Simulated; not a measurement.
What r²SCAN and CCSD(T) cost for CH5N2

CH5N2 (SMILES C[N-]N) has 8 atoms, and is taken here with a charge of −1 and with spin multiplicity 1. A run at the CCSD(T)/def2-SVPD level (100 basis functions) took 5.7 s, on 2 threads of an Arm Neoverse V1.

Neighbour distances: N–N 1.45 Å, C–N 1.40 Å, N–H 1.02 to 1.05 Å, C–H 1.11 to 1.16 Å. Single points, run with an electronic-structure code. Each run used 2 threads of an Arm Neoverse V1.

Method   Basis                        Energy (hartree)  Correlation energy (hartree)  HOMO–LUMO gap (eV)  Wall time  Notes
PBE0     def2-TZVPD (156 functions)   −150.40898        –                             2.71                2.2 s      also forces
MP2      def2-TZVPPD (196 functions)  −150.23988        −0.63683                      –                   2.4 s      3 frozen orbitals
CCSD(T)  def2-SVPD (100 functions)    −150.02324        −0.58890                      –                   5.7 s      3 frozen orbitals

No ratio to PBE0/def2-TZVPD is drawn for MP2/def2-TZVPPD or CCSD(T)/def2-SVPD, since the runs differ in settings. The highest filled level lies above zero in at least one run, where the extra charge is then held only by the finite basis.

Another geometry was used too. Neighbour distances: N–N 1.48 Å, C–N 1.38 Å, N–H 1.02 to 1.05 Å, C–H 1.10 to 1.16 Å. Single point, run with an electronic-structure code. Settings: def2-SVPD (100 functions); no search from other starts. r²SCAN-D4 took 1.4 s on 2 threads of an Arm Neoverse V1. Result: energy −150.33147 hartree.

The CCSD(T)/def2-SVPD run was launched with:
    dft run input.yaml --threads 2 --pin off --max-ram 4350MiB --events-out events.jsonl --progress --plain --runs-dir runs

Each time is the wall time of a single run on a host shared with other jobs, which makes it rough. The program was a development build of December 2026, and later builds may differ in speed. Unless noted, its times include a search for a lower state from other starts. The results hold for the settings shown, and need not be converged.
